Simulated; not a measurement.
# The cost of calculations on Ga2Br2F4

Ga2Br2F4 has 8 atoms, and is taken here as neutral and with spin multiplicity 1. A run at the r²SCAN-D4/def2-SVP level (184 basis functions) finished in 3.3 s, on 2 threads of an Intel Xeon 6975P-C (Granite Rapids). Every run below took under ten seconds.

Neighbour distances: Br–Br 2.27 Å, Ga–Ga 2.55 Å, Ga–F 1.73 to 1.78 Å. No bond of normal length joins Br2 and Ga2F4, which come within 3.20 Å. Single points, computed with an electronic-structure code. Hardware for each run: 2 threads of an Intel Xeon 6975P-C (Granite Rapids).
- r²SCAN-D4 (def2-SVP, 184 functions; no search from other starts): 3.3 s; energy −9395.93754 hartree, HOMO–LUMO gap 2.45 eV
- HF (STO-3G, 92 functions): 2.6 s; energy −9283.22277 hartree

No cost ratio is given, since the runs differ in settings.

The r²SCAN-D4/def2-SVP run was launched with `dft run input.yaml --threads 2 --pin off --max-ram 6090MiB --events-out events.jsonl --progress --plain --runs-dir runs`.

Times are wall-clock times, each measured once on a host shared with other jobs, which makes it rough. The program was a development build of December 2026, and later builds may differ in speed. Unless noted, its times include a search for a lower state from other starts. The results hold for the settings shown, and need not be converged.
